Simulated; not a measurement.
# The cost of calculations on CH2ClFSi

CH2ClFSi (SMILES [CH2][Si+](F)Cl) has 6 atoms, and is taken here with a charge of +1 and with spin multiplicity 2. A run at the CCSD(T)/def2-SVP level (74 basis functions) needed 5.1 s, on 1 thread of an Intel Xeon 6975P-C (Granite Rapids). Every run below took under ten seconds.

Neighbour distances: Si–Cl 1.97 Å, Si–F 1.58 Å, Si–C 1.79 Å, C–H 1.10 Å. Single points, computed with an electronic-structure code. Settings: unrestricted. Each one ran with 1 thread of an Intel Xeon 6975P-C (Granite Rapids).

| Method | Basis | Energy (hartree) | Correlation energy (hartree) | Wall time | Notes |
| --- | --- | --- | --- | --- | --- |
| PBE0 | def2-TZVPD (184 functions) | −888.25397 | – | 6.3 s | also forces |
| MP2 | def2-TZVPP (174 functions) | −887.43926 | −0.66433 | 3.6 s | 12 frozen orbitals |
| CCSD(T) | def2-SVP (74 functions) | −886.87826 | −0.55215 | 5.1 s | 12 frozen orbitals |

No ratio to PBE0/def2-TZVPD is drawn for MP2/def2-TZVPP or CCSD(T)/def2-SVP, since the runs differ in settings.

Another geometry was used too. Neighbour distances: Si–Cl 1.92 Å, Si–F 1.58 Å, Si–C 1.82 Å, C–H 1.08 to 1.09 Å. Single point, computed with an electronic-structure code. Settings: def2-SVP (74 functions); unrestricted; no search from other starts. r²SCAN-D4 took 1.6 s on 1 thread of an Intel Xeon 6975P-C (Granite Rapids). Result: energy −888.10663 hartree.

The CCSD(T)/def2-SVP run was launched with `dft run input.yaml --threads 1 --pin off --max-ram 2610MiB --events-out events.jsonl --progress --plain --runs-dir runs`.

Each time is the wall time of a single run on a host shared with other jobs, which makes it rough. The program was a development build of December 2026, and later builds may differ in speed. Unless noted, its times include a search for a lower state from other starts. The results hold for the settings shown, and need not be converged.
